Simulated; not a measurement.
# The cost of calculations on GeSiH2ClF

GeSiH2ClF (SMILES F[SiH+][GeH][Cl]) has 6 atoms, and is taken here with a charge of +1 and with spin multiplicity 2. A run at the CCSD(T)/def2-SVP level (92 basis functions) took 8.7 s, on 2 threads of an Intel Xeon 6975P-C (Granite Rapids). Every run below took under ten seconds.

Neighbour distances include: Ge–Cl 2.10 Å, Ge–Si 2.32 Å, Si–F 1.59 Å, Ge–H 1.53 Å. Single points, computed with an electronic-structure code. Settings: unrestricted. Hardware for each run: 2 threads of an Intel Xeon 6975P-C (Granite Rapids).

| Method | Basis | Energy (hartree) | Correlation energy (hartree) | Wall time | Notes |
| --- | --- | --- | --- | --- | --- |
| PBE0 | def2-TZVPD (201 functions) | −2926.93550 | – | 6.6 s | also forces |
| MP2 | def2-TZVPP (191 functions) | −2925.01393 | −0.75642 | 3.6 s | 20 frozen orbitals |
| CCSD(T) | def2-SVP (92 functions) | −2924.23659 | −0.64665 | 8.7 s | 20 frozen orbitals |

No ratio to PBE0/def2-TZVPD is drawn for MP2/def2-TZVPP or CCSD(T)/def2-SVP, since the runs differ in settings.

Another geometry was used too. Neighbour distances include: Ge–Cl 2.08 Å, Ge–Si 2.52 Å, Si–F 1.58 Å, Ge–H 1.60 Å. Single point, computed with an electronic-structure code. Settings: def2-SVP (92 functions); unrestricted; no search from other starts. r²SCAN-D4 took 1.5 s on 2 threads of an Intel Xeon 6975P-C (Granite Rapids). Result: energy −2926.79032 hartree.

The CCSD(T)/def2-SVP run was launched with `dft run input.yaml --threads 2 --pin off --max-ram 4350MiB --events-out events.jsonl --progress --plain --runs-dir runs`.

Times are wall-clock times, each measured once on a host shared with other jobs, which makes it rough. The program was a development build of December 2026, and later builds may differ in speed. Unless noted, its times include a search for a lower state from other starts. Results belong to these settings; their convergence is not shown here.
